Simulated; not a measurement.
# The cost of calculations on C2H6B2

C2H6B2 (SMILES BB=CC) has 10 atoms, and is taken here as neutral and with spin multiplicity 1. A run at the CCSD(T)/def2-TZVPP level (208 basis functions) needed 73 s, on 2 threads of an Arm Neoverse V2.

Neighbour distances include: C–C 1.49 Å, B–C 1.40 Å, B–B 1.60 Å, C–H 1.09 Å. Single points, run with an electronic-structure code. Settings: def2-TZVPP (208 functions). Each run used 2 threads of an Arm Neoverse V2.

| Method | Energy (hartree) | Correlation energy (hartree) | HOMO–LUMO gap (eV) | Wall time | Notes |
| --- | --- | --- | --- | --- | --- |
| PBE-D4 | −129.28456 | – | – | 2.1 s |  |
| r²SCAN-D4 | −129.39442 | – | – | 4.7 s |  |
| B3LYP-D4 | −129.51106 | – | – | 2.8 s |  |
| PBE0-D4 | −129.30826 | – | 4.48 | 3.5 s |  |
| ωB97M-V | −129.40080 | – | – | 8.5 s |  |
| CCSD(T) | −129.15716 | −0.59705 | – | 73 s | 4 frozen orbitals |

With matching settings and hardware, r²SCAN-D4 took about 2.2 times as long as PBE-D4, ωB97M-V about 4.1 times and CCSD(T) about 35 times.

The CCSD(T) run was launched with `dft run in.yaml --threads 2 --pin off --events-out ev --progress --plain --max-ram 4352MiB`.

Each time is the wall time of a single run on a host shared with other jobs, which makes it rough. The times of the program are those of a development build of December 2026. Unless noted, its times include a search for a lower state from other starts. Results belong to these settings; their convergence is not shown here.
